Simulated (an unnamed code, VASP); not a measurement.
NiGe2O3 at 2 levels of theory: results, times and hardware

The system is a crystal of composition NiGe2O3. A run at the r²SCAN level (6 atoms, 12×6×6 k mesh) took 37 s in the unnamed code, on 1 thread of an Intel Xeon 6975P-C (Granite Rapids).

Starting cell: 6 atoms, space group Cm, edges of 5.518, 5.518 and 4.734 Å, angles of 94.2°, 94.2° and 30.2°, 12.06 Å³ per atom. Relaxation of cell and atoms, run with VASP 6.6.1. Settings: plane waves to 600 eV with PAW (Ge_d, Ni, O); a 12×12×8 k mesh; no spin polarisation; PBE. Result: relaxed volume 12.09 Å³/atom, no gap.

Another cell: 6 atoms, space group Amm2, edges of 2.823, 5.174 and 5.174 Å, angles of 86.2°, 90° and 90°, 12.57 Å³ per atom. Single point with forces and stress, run with the unnamed code. Settings: plane waves to 500 eV with PAW; a 12×6×6 k mesh; no spin polarisation. r²SCAN took 37 s on 1 thread of an Intel Xeon 6975P-C (Granite Rapids). Result: no gap, pressure −6.9 GPa, largest force 0.478 eV/Å.

The r²SCAN run was launched with:
    dft run input.yaml --threads 1 --pin off --max-ram 2560MiB --backend cpu --events-out ev --progress --plain --runs-dir out

Times are wall-clock times, each measured once on a host shared with other jobs, which makes it rough. The unnamed code was a development build of December 2026, and later builds may differ in speed. Results belong to these settings; their convergence is not shown here.
